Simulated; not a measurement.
The cost of calculations on Si48C47Se

The system is a supercell of composition Si48C47Se. A run at the HSE06 level (96 atoms, 1×1×1 shifted k mesh) took 62 s, on one NVIDIA H100 GPU and 2 threads of an AMD EPYC 7R13 (Zen 3). Every run below took under five minutes.

Cell: 96 atoms, edges of 9.234, 10.663 and 10.076 Å, angles of 90°, 10.33 Å³ per atom. Single point with forces, populations and analysis of states, computed with an electronic-structure code. Settings: plane waves to 420 eV with PAW; a 1×1×1 shifted k mesh; no spin polarisation; symmetry off. HSE06 took 62 s on one NVIDIA H100 GPU and 2 threads of an AMD EPYC 7R13 (Zen 3). Result: largest force 0.475 eV/Å.

At one k point in this cell, the results of HSE06 may be off.

Starting cell: 96 atoms, edges of 9.234, 10.663 and 10.076 Å, angles of 90°, 10.33 Å³ per atom. Its atoms' positions may differ from those above. Relaxation of the atoms, computed with an electronic-structure code. Further output: populations. Settings: plane waves to 420 eV with PAW; a 1×1×1 shifted k mesh; no spin polarisation; symmetry off. PBEsol took 35 s on one NVIDIA H100 GPU and 2 threads of an AMD EPYC 7R13 (Zen 3). Result: gap 0.55 eV.

The HSE06 run was launched with:
    dft run in.yaml --threads 2 --pin off --max-ram 30400MiB --runs-dir r --events-out ev --progress --plain --backend cuda --devices 0, --max-vram 18GiB

Each time is the wall time of a single run on a shared host, where other jobs can slow it. Other jobs may have used the GPU too. The program was a development build of December 2026, and later builds may differ in speed. Gaps lie between the cell's highest filled and lowest empty level on the k mesh. Results belong to these settings; their convergence is not shown here.
